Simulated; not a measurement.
# SiTe2 at 2 levels of theory: results, times and hardware

The system is a crystal of composition SiTe2. A relaxation of cell and atoms at the r²SCAN level (9 atoms, 3×3×3 k mesh) took 90 s, on 2 threads of a virtual AMD Turin (Zen 5). Every run below took under five minutes.

Starting cell: 9 atoms, space group R32, edges of 7.128 Å, angles of 97.6°, 39.06 Å³ per atom. Relaxation of cell and atoms, run with an electronic-structure code. Settings: plane waves to 500 eV with PAW; a 3×3×3 k mesh; no spin polarisation. r²SCAN took 90 s on 2 threads of a virtual AMD Turin (Zen 5). Result: relaxed volume 48.34 Å³/atom, gap 0.27 eV.

Starting cell: 9 atoms, space group R32, edges of 7.194 Å, angles of 97.8°, 40.12 Å³ per atom. Relaxation of cell and atoms, run with an electronic-structure code. Settings: plane waves to 420 eV with PAW; a 3×3×3 k mesh; no spin polarisation. PBE took 66 s on 2 threads of an Arm Neoverse V2. Result: relaxed volume 49.28 Å³/atom, no gap.

The r²SCAN run was launched with `dft run input.yaml --threads 2 --pin off --max-ram 5120MiB --backend cpu --events-out ev --progress --plain --runs-dir out`.

Times are wall-clock times, each measured once on a shared host, where other jobs can slow it. The times of the program are those of a development build of December 2026. Gaps are read on the k mesh, which can miss the band edges. Results belong to these settings; their convergence is not shown here.
